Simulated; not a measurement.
# What LDA and CCSD(T) cost for CH3AlClFO

CH3AlClFO (SMILES O[CH2][Al]([F])[Cl]) has 8 atoms, and is taken here as neutral and with spin multiplicity 1. A run at the CCSD(T)/def2-TZVPP level (219 basis functions) finished in 2.8 min, on 2 threads of an Arm Neoverse V1. Every run below took under five minutes.

Neighbour distances include: Al–Cl 2.09 Å, Al–F 1.64 Å, Al–C 1.96 Å, C–O 1.42 Å. Single points, run with an electronic-structure code. Each run used 2 threads of an Arm Neoverse V1.

| Method | Basis | Energy (hartree) | Correlation energy (hartree) | HOMO–LUMO gap (eV) | Dipole (D) | Wall time | Notes |
| --- | --- | --- | --- | --- | --- | --- | --- |
| LDA | def2-TZVPP (219 functions) | −913.78372 | – | 4.49 | – | 1.9 s |  |
| revPBE-D4 | def2-TZVPP (219 functions) | −917.66688 | – | 4.65 | – | 3.2 s |  |
| B97M-V | def2-TZVPP (219 functions) | −917.62583 | – | 5.16 | – | 14 s |  |
| r²SCAN-D4 | def2-TZVPP (219 functions) | −917.70744 | – | 5.22 | 1.13 | 7.5 s | also forces |
| BHLYP-D4 | def2-TZVPP (219 functions) | −917.77664 | – | 9.06 | – | 4.8 s |  |
| HSE06-D4 | def2-TZVPP (219 functions) | −917.35509 | – | 6.12 | – | 5.5 s |  |
| PBE0-D4 | def2-TZVPP (219 functions) | −917.37866 | – | 6.89 | – | 4.7 s |  |
| PBE-QIDH | def2-TZVPP (219 functions) | −917.17753 | – | – | – | 8.5 s | 13 frozen orbitals |
| MP2 | def2-QZVPP (401 functions) | −916.62526 | −1.00416 | – | – | 27 s | 13 frozen orbitals |
| RPA@PBE | def2-TZVPP (219 functions) | −916.98304 | −1.45145 | – | – | 8.0 s | 13 frozen orbitals |
| CCSD(T) | def2-TZVPP (219 functions) | −916.57839 | −0.98764 | – | – | 2.8 min | 13 frozen orbitals |

At the same numerical settings on the same kind of machine, PBE-QIDH/def2-TZVPP took about 4.5 times as long as LDA/def2-TZVPP, RPA@PBE/def2-TZVPP about 4.2 times and CCSD(T)/def2-TZVPP about 87 times. No ratio to LDA/def2-TZVPP is drawn for r²SCAN-D4/def2-TZVPP or MP2/def2-QZVPP, since the runs differ in settings.

The CCSD(T)/def2-TZVPP run was launched with `dft run in.yaml --threads 2 --pin off --events-out ev --progress --plain --max-ram 4352MiB`.

Times are wall-clock times, each measured once on a host shared with other jobs, which makes it rough. The program was a development build of December 2026, and later builds may differ in speed. Unless noted, its times include a search for a lower state from other starts. The results hold for the settings shown, and need not be converged.
